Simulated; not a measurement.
# How long does CCSD(T) take for C3H10BNSi?

C3H10BNSi (SMILES C=CB(N)C[SiH3]) has 16 atoms, and is taken here as neutral and with spin multiplicity 1. A run at the CCSD(T)/def2-SVP level (138 basis functions) finished in 17 s, on 4 threads of an Arm Neoverse V1. Every run below took under a minute.

Neighbour distances include: Si–C 1.89 Å, C–C 1.34 Å, B–N 1.40 Å, B–C 1.58 to 1.59 Å. Single points, computed with an electronic-structure code. Hardware for each run: 4 threads of an Arm Neoverse V1.

| Method | Basis | Energy (hartree) | Correlation energy (hartree) | Wall time | Notes |
| --- | --- | --- | --- | --- | --- |
| MP2 | def2-TZVPP (337 functions) | −488.56269 | −0.94011 | 7.8 s | 10 frozen orbitals |
| CCSD(T) | def2-SVP (138 functions) | −488.16865 | −0.86818 | 17 s | 10 frozen orbitals |

No cost ratio is given, since the runs differ in settings.

Another geometry was used too. Neighbour distances include: Si–C 1.90 Å, C–C 1.33 Å, B–N 1.39 Å, B–C 1.57 to 1.58 Å. Single point, computed with an electronic-structure code. Settings: def2-SVP (138 functions); no search from other starts. r²SCAN-D4 took 1.6 s on 4 threads of an Arm Neoverse V1. Result: energy −489.07721 hartree.

The CCSD(T)/def2-SVP run was launched with `dft run input.yaml --threads 4 --pin off --max-ram 7830MiB --events-out events.jsonl --progress --plain --runs-dir runs`.

Each time is the wall time of a single run on a host shared with other jobs, which makes it rough. The times of the program are those of a development build of December 2026. Unless noted, its times include a search for a lower state from other starts. Results belong to these settings; their convergence is not shown here.
